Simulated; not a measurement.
Li15ScNb16O48: results and run times by method

The system is a supercell of composition Li15ScNb16O48. A run at the HSE06 level (80 atoms, 1×1×1 k mesh) took 5.4 min, on 8 threads of an Arm Neoverse V1, building on an earlier run.

Cell: 80 atoms, edges of 11.101 Å, angles of 55.7°, 10.90 Å³ per atom. Single points with forces, run with an electronic-structure code. Settings: spin-polarised; total moment held. Hardware for each run: 8 threads of an Arm Neoverse V1.

Method  Basis                         k mesh         Gap (eV)  Largest force (eV/Å)  Net moment (μB)  Wall time  Notes
PBE     PAW (an earlier set), 420 eV  2×2×2 shifted  0.03      0.224                 2.00             2.8 min    started from an earlier run; also populations, field gradients and analysis of states
r²SCAN  PAW (an earlier set), 500 eV  1×1×1          0.38      0.162                 2.00             64 s
HSE06   PAW (an earlier set), 420 eV  1×1×1          0.79      0.537                 2.00             5.4 min    started from an earlier run; also populations, field gradients and analysis of states

No ratio to PBE is drawn for r²SCAN or HSE06, since the runs differ in settings. At one k point in this cell, the results of HSE06 may be off.

The HSE06 run was launched with:
    dft run input.yaml --threads 8 --pin off --max-ram 18841MiB --backend cpu --events-out ev --progress --plain --runs-dir out

Times are wall-clock times, each measured once on a shared host, where other jobs can slow it. The times of the program are those of a development build of December 2026. With spin, its times can include a search for a lower state. Gaps lie between the cell's highest filled and lowest empty level on the k mesh. The 1×1×1 mesh is coarse, and a denser one would cost more. The results hold for the settings shown, and need not be converged.
